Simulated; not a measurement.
# SnSi2H4: results and run times by method

SnSi2H4 (SMILES [SiH3][SiH]=[Sn]) has 7 atoms, and is taken here as neutral and with spin multiplicity 1. A run at the CCSD(T)/def2-TZVP level (148 basis functions) needed 99 s, on 1 thread of an Arm Neoverse N1. Every run below took under five minutes.

Neighbour distances: Sn–Si 2.44 Å, Si–Si 2.33 Å, Si–H 1.50 Å. Single points, run with an electronic-structure code. Settings: core potential. Hardware for each run: 1 thread of an Arm Neoverse N1.

| Method | Basis | Energy (hartree) | Correlation energy (hartree) | HOMO–LUMO gap (eV) | Dipole (D) | Wall time | Notes |
| --- | --- | --- | --- | --- | --- | --- | --- |
| PBE0 | def2-TZVPD (178 functions) | −795.42495 | – | 2.19 | 1.29 | 19 s | also forces |
| CCSD(T) | def2-TZVP (148 functions) | −794.10872 | −0.59102 | – | – | 99 s | 14 frozen orbitals |

No cost ratio is given, since the runs differ in settings.

Another geometry was used too. Neighbour distances: Sn–Si 2.42 Å, Si–Si 2.31 Å, Si–H 1.46 to 1.48 Å. Single point, computed with an electronic-structure code. Settings: def2-SVP (82 functions); no search from other starts; core potential. r²SCAN-D4 took 4.5 s on 1 thread of an Arm Neoverse N1. Result: energy −795.47975 hartree, HOMO–LUMO gap 0.89 eV.

The CCSD(T)/def2-TZVP run was launched with `dft run input.yaml --threads 1 --pin off --max-ram 2610MiB --events-out events.jsonl --progress --plain --runs-dir runs`.

Times are wall-clock times, each measured once on a shared host, where other jobs can slow it. The times of the program are those of a development build of December 2026. Unless noted, its times include a search for a lower state from other starts. Results belong to these settings; their convergence is not shown here.
